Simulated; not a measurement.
# What HF and r²SCAN cost for CH6AlFMgSi

CH6AlFMgSi has 11 atoms, and is taken here as neutral and with spin multiplicity 1. A run at the r²SCAN-D4/def2-SVP level (112 basis functions) needed 2.6 s, on 2 threads of an Arm Neoverse V2. Every run below took under ten seconds.

Neighbour distances include: Mg–Si 2.45 Å, Mg–Al 2.91 Å, Al–F 1.78 Å, Mg–F 2.00 Å. Single points, run with an electronic-structure code. Hardware for each run: 2 threads of an Arm Neoverse V2.
- r²SCAN-D4 (def2-SVP, 112 functions; no search from other starts): 2.6 s; energy −873.13472 hartree
- HF (STO-3G, 43 functions): 0.16 s; energy −860.72222 hartree

No cost ratio is given, since the runs differ in settings.

The r²SCAN-D4/def2-SVP run was launched with `dft run input.yaml --threads 2 --pin off --max-ram 4350MiB --events-out events.jsonl --progress --plain --runs-dir runs`.

Each time is the wall time of a single run on a shared host, where other jobs can slow it. The program was a development build of December 2026, and later builds may differ in speed. Unless noted, its times include a search for a lower state from other starts. The results hold for the settings shown, and need not be converged.
